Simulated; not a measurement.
What HF and r²SCAN cost for CH3NSiZn

CH3NSiZn (SMILES C=[Si]=[N][ZnH]) has 7 atoms, and is taken here as neutral and with spin multiplicity 1. A run at the r²SCAN-D4/def2-SVP level (92 basis functions) needed 1.8 s, on 2 threads of an Arm Neoverse V1. Every run below took under ten seconds.

Neighbour distances include: Zn–N 1.82 Å, Si–N 1.60 Å, Si–C 1.77 Å, Zn–H 1.48 Å. Single points, computed with an electronic-structure code. Hardware for each run: 2 threads of an Arm Neoverse V1.

Method     Basis                    Energy (hartree)  Wall time  Notes
r²SCAN-D4  def2-SVP (92 functions)  −2162.94192       1.8 s      no search from other starts
HF         STO-3G (40 functions)    −2135.51795       0.85 s

No cost ratio is given, since the runs differ in settings.

The r²SCAN-D4/def2-SVP run was launched with:
    dft run input.yaml --threads 2 --pin off --max-ram 4350MiB --events-out events.jsonl --progress --plain --runs-dir runs

Each time is the wall time of a single run on a host shared with other jobs, which makes it rough. The times of the program are those of a development build of December 2026. Unless noted, its times include a search for a lower state from other starts. The results hold for the settings shown, and need not be converged.
